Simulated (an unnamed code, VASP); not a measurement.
LiH: results and run times by method

The system is a crystal of composition LiH.

Cell: 2 atoms, space group Fm-3m, edges of 2.826 Å, angles of 60°, 7.98 Å³ per atom. Single points, computed with the unnamed code. Settings: no spin polarisation.

Method      Basis                                k mesh    Gap (eV)  Pressure (GPa)  Correlation energy (eV/atom)  Wall time  Hardware                                            Notes
PBE         PAW, 420 eV                          10×10×10  2.98      0.3             –                             0.25 s     2 threads, Intel Xeon 6975P-C (Granite Rapids)      also forces, stress and bands on a path
r²SCAN      PAW, 500 eV                          10×10×10  3.63      0.2             –                             0.48 s     2 threads, Intel Xeon 6975P-C (Granite Rapids)      also forces, stress and bands on a path
HSE06       PAW, 420 eV                          8×8×8     3.97      −0.3            –                             10 s       4 threads, Intel Xeon Platinum 8375C (Ice Lake)     also forces, stress and bands on a path
RPA@PBE     norm-conserving potentials, 1034 eV  6×6×6     –         –               −2.247                        68 s       1 × NVIDIA H100 + 2 threads, AMD EPYC 7R13 (Zen 3)  response to 480 eV, extrapolated; also fields on a grid
G₀W₀@HSE06  PAW, 420 eV                          8×8×8     5.46      –               –                             15 s       1 × NVIDIA H100 + 2 threads, AMD EPYC 7R13 (Zen 3)  87 empty bands; screening to 180 eV; contour deformation
G₀W₀@PBE    PAW, 420 eV                          8×8×8     4.90      –               –                             7.3 s      1 × NVIDIA H100 + 2 threads, AMD EPYC 7R13 (Zen 3)  169 empty bands; screening to 260 eV; contour deformation
G₀W₀@PBE0   PAW, 420 eV                          8×8×8     5.71      –               –                             27 s       1 × NVIDIA H100 + 2 threads, AMD EPYC 7R13 (Zen 3)  87 empty bands; screening to 180 eV; contour deformation

No ratio to PBE is drawn for the higher levels, since the runs differ in hardware or settings. The 5.46 eV of G₀W₀@HSE06 is a quasiparticle gap; its starting point has 3.97 eV.

Another cell: 2 atoms, space group Fm-3m, edges of 2.880 Å, angles of 60°, 8.45 Å³ per atom. Single points, run with VASP 6.6.1. Settings: a 6×6×6 k mesh; no spin polarisation.

Method        Basis                      Gap (eV)  Lowest direct exciton (eV)  Hardware                                                                   Notes
PBE           PAW (H, Li_sv), 520 eV     3.01      –                           1 MPI rank, Intel Xeon 6975P-C (Granite Rapids)
r²SCAN        PAW (H, Li_sv), 520 eV     3.61      –                           1 MPI rank, Intel Xeon 6975P-C (Granite Rapids)                            also fields on a grid
HF            PAW (H, Li_sv), 520 eV     10.98     –                           1 × NVIDIA H100 + 1 MPI rank, Intel Xeon Platinum 8481C (Sapphire Rapids)
PBE0          PAW (H, Li_sv), 520 eV     4.72      –                           1 MPI rank, Intel Xeon 6975P-C (Granite Rapids)
G₀W₀@PBE      PAW (H_GW, Li_GW), 350 eV  5.00      –                           4 MPI ranks, Intel Xeon 6975P-C (Granite Rapids)                           216 bands; screening to 200 eV
evGW@PBE      PAW (H_GW, Li_GW), 450 eV  5.92      –                           1 MPI rank, AMD EPYC 9R45 (Zen 5)                                          42 bands; screening to 150 eV; 4 iterations; PRECFOCK = Fast
evGW₀@PBE     PAW (H_GW, Li_GW), 500 eV  5.41      –                           1 MPI rank, Intel Xeon Platinum 8488C (Sapphire Rapids)                    64 bands; screening to 200 eV; 4 iterations; PRECFOCK = Fast
G₀W₀+BSE@PBE  PAW (H_GW, Li_GW), 450 eV  4.96      4.29                        1 MPI rank, Intel Xeon Platinum 8488C (Sapphire Rapids)                    71 bands; screening to 150 eV; BSE over 3 filled and 4 empty bands; PRECFOCK = Fast in GW

The gap is 1.71 eV wider with PBE0 than with PBE. The 5.00 eV of G₀W₀@PBE is a quasiparticle gap; its starting point has 3.00 eV. The exciton of G₀W₀+BSE@PBE is to be compared with that run's direct quasiparticle gap of 4.96 eV.

The starting cell is the same as just above. Relaxations of cell and atoms, computed with the unnamed code. Settings: no spin polarisation.

Method  Basis        k mesh    Relaxed volume (Å³/atom)  Gap (eV)  Wall time  Hardware                                        Notes
PBE     PAW, 420 eV  8×8×8     8.04                      2.98      0.53 s     2 threads, Intel Xeon 6975P-C (Granite Rapids)
r²SCAN  PAW, 500 eV  10×10×10  8.03                      3.63      4.6 s      1 thread, Arm Neoverse V1                       also fields on a grid
HSE06   PAW, 420 eV  6×6×6     7.93                      3.96      5.4 s      4 threads, Arm Neoverse V2

No ratio to PBE is drawn for r²SCAN or HSE06, since the runs differ in hardware and settings.

Each step of the G₀W₀+BSE@PBE run was launched with:
    mpirun -np 1 vasp_std > vasp.out

Times are wall-clock times, each measured once on a shared host, where other jobs can slow it. Other jobs may have used the GPU too. The times of the unnamed code are those of a development build of December 2026. Gaps are read on the k mesh, which can miss the band edges. Results belong to these settings; their convergence is not shown here.
